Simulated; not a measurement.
# Al4Sb4H14: results and run times by method

Al4Sb4H14 has 22 atoms, and is taken here with a charge of +1 and with spin multiplicity 2. A run at the PBE0-D4/def2-SVP level (246 basis functions) took 74 s, on 4 threads of an Arm Neoverse V1. Every run below took under five minutes.

Neighbour distances: Al–Sb 2.70 to 2.78 Å, Sb–H 1.71 to 1.72 Å, Al–H 1.60 Å. Single points, computed with an electronic-structure code. Settings: def2-SVP (246 functions); unrestricted; no search from other starts; core potential. Hardware for each run: 4 threads of an Arm Neoverse V1.

| Method | Energy (hartree) | Wall time | Notes |
| --- | --- | --- | --- |
| PBE-D4 | −1938.00577 | 40 s | started from an earlier run |
| PBE0-D4 | −1938.15986 | 74 s |  |

No cost ratio is given, since the runs differ in settings.

The PBE0-D4 run was launched with `dft run in.yaml --threads 4 --pin off --events-out ev --progress --plain --max-ram 6963MiB`.

Each time is the wall time of a single run on a host shared with other jobs, which makes it rough. The times of the program are those of a development build of December 2026. The results hold for the settings shown, and need not be converged.
